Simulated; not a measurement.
# CH8GeOSi2 at 3 levels of theory: results, times and hardware

CH8GeOSi2 (SMILES [SiH3][GeH]1[CH2]O[SiH2]1) has 13 atoms, and is taken here as neutral and with spin multiplicity 1. A run at the CCSD(T)/def2-SVP level (136 basis functions) needed 17 s, on 4 threads of an Arm Neoverse V1. Every run below took under a minute.

Neighbour distances include: Ge–Si 2.40 Å, Ge–C 2.04 Å, Si–O 1.70 Å, C–O 1.44 Å. Single points, computed with an electronic-structure code. Each run used 4 threads of an Arm Neoverse V1.
- MP2 (def2-TZVPP, 306 functions; 21 frozen orbitals): 7.2 s; energy −2771.60093 hartree, correlation energy −0.90993 hartree
- CCSD(T) (def2-SVP, 136 functions; 21 frozen orbitals): 17 s; energy −2770.90748 hartree, correlation energy −0.82975 hartree

No ratio is drawn from the two times, since the runs differ in settings.

Another geometry was used too. Neighbour distances include: Ge–Si 2.36 to 2.38 Å, Ge–C 2.03 Å, Si–O 1.63 Å, C–O 1.43 Å. Single point, run with an electronic-structure code. Settings: def2-SVP (136 functions); no search from other starts. r²SCAN-D4 took 2.1 s on 4 threads of an Arm Neoverse V1. Result: energy −2773.46775 hartree.

The CCSD(T)/def2-SVP run was launched with `dft run input.yaml --threads 4 --pin off --max-ram 7830MiB --events-out events.jsonl --progress --plain --runs-dir runs`.

Times are wall-clock times, each measured once on a shared host, where other jobs can slow it. The times of the program are those of a development build of December 2026. Unless noted, its times include a search for a lower state from other starts. Results belong to these settings; their convergence is not shown here.
